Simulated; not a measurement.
# The cost of calculations on C3H7BS

C3H7BS (SMILES C=C[S+]1[BH2-]C1) has 12 atoms, and is taken here as neutral and with spin multiplicity 1. A run at the r²SCAN-D4/def2-SVP level (109 basis functions) finished in 2.8 s, on 2 threads of an Intel Xeon at 2.7 GHz.

Neighbour distances include: C–S 1.77 to 1.83 Å, B–S 2.02 Å, C–C 1.32 Å, B–C 1.56 Å. Single points, computed with an electronic-structure code. Each one ran with 2 threads of an Intel Xeon at 2.7 GHz.
- r²SCAN-D4 (def2-SVP, 109 functions; no search from other starts): 2.8 s; energy −541.17391 hartree
- HF (STO-3G, 36 functions): 0.33 s; energy −533.79072 hartree

No cost ratio is given, since the runs differ in settings.

The r²SCAN-D4/def2-SVP run was launched with `dft run input.yaml --threads 2 --pin off --max-ram 4350MiB --events-out events.jsonl --progress --plain --runs-dir runs`.

Each time is the wall time of a single run on a host shared with other jobs, which makes it rough. The times of the program are those of a development build of December 2026. Unless noted, its times include a search for a lower state from other starts. The results hold for the settings shown, and need not be converged.
